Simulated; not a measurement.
# GeSi2H8S: results and run times by method

GeSi2H8S (SMILES [SiH3][SiH2][S][GeH3]) has 12 atoms, and is taken here as neutral and with spin multiplicity 1. A run at the CCSD(T)/def2-TZVPP level (286 basis functions) took 5.0 min, on 4 threads of an Arm Neoverse V2.

Neighbour distances include: Ge–S 2.23 Å, Si–S 2.14 Å, Si–Si 2.34 Å, Ge–H 1.53 to 1.54 Å. Single points, computed with an electronic-structure code. Each one ran with 4 threads of an Arm Neoverse V2.

| Method | Basis | Energy (hartree) | Correlation energy (hartree) | HOMO–LUMO gap (eV) | Dipole (D) | Wall time | Notes |
| --- | --- | --- | --- | --- | --- | --- | --- |
| PBE-D4 | def2-TZVPP (286 functions) | −3058.26223 | – | 4.70 | 1.06 | 3.5 s | also forces |
| r²SCAN-D4 | def2-TZVPP (286 functions) | −3058.96660 | – | 5.24 | 1.13 | 7.5 s | also forces |
| PBE0-D4 | def2-TZVPP (286 functions) | −3058.41543 | – | 6.67 | – | 5.5 s |  |
| ωB97M-V | def2-TZVPP (286 functions) | −3058.84799 | – | 10.51 | 1.14 | 18 s | also forces |
| ωB97X-V | def2-TZVPP (286 functions) | −3058.71662 | – | 10.96 | – | 12 s |  |
| B2PLYP | def2-TZVPP (286 functions) | −3058.30628 | – | – | – | 8.5 s | 24 frozen orbitals |
| MP2 | def2-QZVPP (539 functions) | −3056.55792 | −0.99299 | – | – | 35 s | 24 frozen orbitals |
| CCSD(T) | def2-TZVPP (286 functions) | −3056.28516 | −0.79161 | – | – | 5.0 min | 24 frozen orbitals |

With matching settings and hardware, r²SCAN-D4/def2-TZVPP took about 2.2 times as long as PBE-D4/def2-TZVPP, and ωB97M-V/def2-TZVPP about 5.2 times. No ratio to PBE-D4/def2-TZVPP is drawn for the other higher levels, since the runs differ in settings.

The CCSD(T)/def2-TZVPP run was launched with `dft run in.yaml --threads 4 --pin off --events-out ev --progress --plain --max-ram 10444MiB`.

Times are wall-clock times, each measured once on a shared host, where other jobs can slow it. The program was a development build of December 2026, and later builds may differ in speed. Unless noted, its times include a search for a lower state from other starts. The results hold for the settings shown, and need not be converged.
